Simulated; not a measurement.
# SiBr3F: results and run times by method

SiBr3F (SMILES F[Si](Br)(Br)Br) has 5 atoms, and is taken here as neutral and with spin multiplicity 3, which need not be its ground state. A run at the PBE0/def2-TZVPD level (254 basis functions) finished in 2.1 min, on 2 threads of an Arm Neoverse V2.

Neighbour distances: Si–Br 2.19 Å, Si–F 1.61 Å. Single point, computed with an electronic-structure code. Settings: def2-TZVPD (254 functions); unrestricted. PBE0 took 2.1 min on 2 threads of an Arm Neoverse V2. Result: energy −8110.75868 hartree.

Another geometry was used too. Neighbour distances: Si–Br 2.19 Å, Si–F 1.59 Å. Single point, run with an electronic-structure code. Settings: def2-SVP (128 functions); unrestricted; no search from other starts. r²SCAN-D4 took 7.2 s on 2 threads of an Arm Neoverse V2. Result: energy −8110.60764 hartree.

The PBE0/def2-TZVPD run was launched with `dft run input.yaml --threads 2 --pin off --max-ram 6090MiB --events-out events.jsonl --progress --plain --runs-dir runs`.

Each time is the wall time of a single run on a shared host, where other jobs can slow it. The times of the program are those of a development build of December 2026. Unless noted, its times include a search for a lower state from other starts. Results belong to these settings; their convergence is not shown here.
